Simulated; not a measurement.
# Timings for C6H7Cl3STi: PBE, PBE-QIDH and more

C6H7Cl3STi has 18 atoms, and is taken here with a charge of +1 and with spin multiplicity 2. A run at the PBE-QIDH/def2-TZVP level (421 basis functions) needed 1.8 min, on 4 threads of an Arm Neoverse V1, building on an earlier run. Every run below took under five minutes.

Neighbour distances include: Ti–Cl 2.22 to 2.24 Å, Ti–C 2.35 to 2.39 Å, C–S 1.75 to 1.82 Å, C–C 1.42 to 1.44 Å. Single points, computed with an electronic-structure code. Settings: def2-TZVP (421 functions); unrestricted; no search from other starts. Each one ran with 4 threads of an Arm Neoverse V1.
- PBE-D4 (started from an earlier run): 32 s; energy −2859.97286 hartree
- PBE0-D4: 63 s; energy −2860.12663 hartree
- PBE-QIDH (31 frozen orbitals; started from an earlier run): 1.8 min; energy −2859.59401 hartree

No ratio to PBE-D4 is drawn for PBE0-D4 or PBE-QIDH, because of different settings or a start from an earlier run.

The PBE-QIDH run was launched with `dft run in.yaml --threads 4 --pin off --events-out ev --progress --plain --max-ram 6963MiB`.

Each time is the wall time of a single run on a host shared with other jobs, which makes it rough. The times of the program are those of a development build of December 2026. Results belong to these settings; their convergence is not shown here.
